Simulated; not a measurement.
# How long does CCSD(T) take for GaBSiNH7?

GaBSiNH7 (SMILES N[B]([SiH3])[GaH2]) has 11 atoms, and is taken here as neutral and with spin multiplicity 1. A run at the CCSD(T)/def2-TZVPP level (250 basis functions) took 1.9 min, on 4 threads of an Arm Neoverse V2. Every run below took under five minutes.

Neighbour distances include: Ga–B 2.12 Å, B–Si 2.01 Å, B–N 1.39 Å, Ga–H 1.58 to 1.59 Å. Single points, run with an electronic-structure code. Hardware for each run: 4 threads of an Arm Neoverse V2.

| Method | Basis | Energy (hartree) | Correlation energy (hartree) | HOMO–LUMO gap (eV) | Dipole (D) | Wall time | Notes |
| --- | --- | --- | --- | --- | --- | --- | --- |
| LDA | def2-TZVPP (250 functions) | −2293.22181 | – | 2.60 | – | 1.1 s |  |
| BLYP-D4 | def2-TZVPP (250 functions) | −2298.24119 | – | 2.71 | – | 1.8 s |  |
| B97M-V | def2-TZVPP (250 functions) | −2297.76207 | – | 3.06 | – | 7.5 s |  |
| r²SCAN-D4 | def2-TZVPP (250 functions) | −2298.11078 | – | 3.10 | 2.75 | 3.9 s | also forces |
| HSE06-D4 | def2-TZVPP (250 functions) | −2297.71221 | – | 3.84 | – | 3.1 s |  |
| LC-ωPBE | def2-TZVPP (250 functions) | −2297.80499 | – | 9.30 | – | 2.3 s |  |
| PBE0-D4 | def2-TZVPP (250 functions) | −2297.72539 | – | 4.61 | – | 2.6 s |  |
| PBE-QIDH | def2-TZVPP (250 functions) | −2297.28188 | – | – | – | 4.7 s | 16 frozen orbitals |
| MP2 | def2-QZVPP (483 functions) | −2296.44101 | −0.95402 | – | – | 19 s | 16 frozen orbitals |
| RPA@PBE | def2-TZVPP (250 functions) | −2296.53538 | −1.16827 | – | – | 4.1 s | 16 frozen orbitals |
| CCSD(T) | def2-TZVPP (250 functions) | −2296.18294 | −0.74920 | – | – | 1.9 min | 16 frozen orbitals |

On like hardware and at like settings, PBE-QIDH/def2-TZVPP took about 4.1 times as long as LDA/def2-TZVPP, RPA@PBE/def2-TZVPP about 3.6 times and CCSD(T)/def2-TZVPP about 99 times. No ratio to LDA/def2-TZVPP is drawn for r²SCAN-D4/def2-TZVPP or MP2/def2-QZVPP, since the runs differ in settings.

The CCSD(T)/def2-TZVPP run was launched with `dft run in.yaml --threads 4 --pin off --events-out ev --progress --plain --max-ram 10444MiB`.

Each time is the wall time of a single run on a host shared with other jobs, which makes it rough. The times of the program are those of a development build of December 2026. Unless noted, its times include a search for a lower state from other starts. The results hold for the settings shown, and need not be converged.
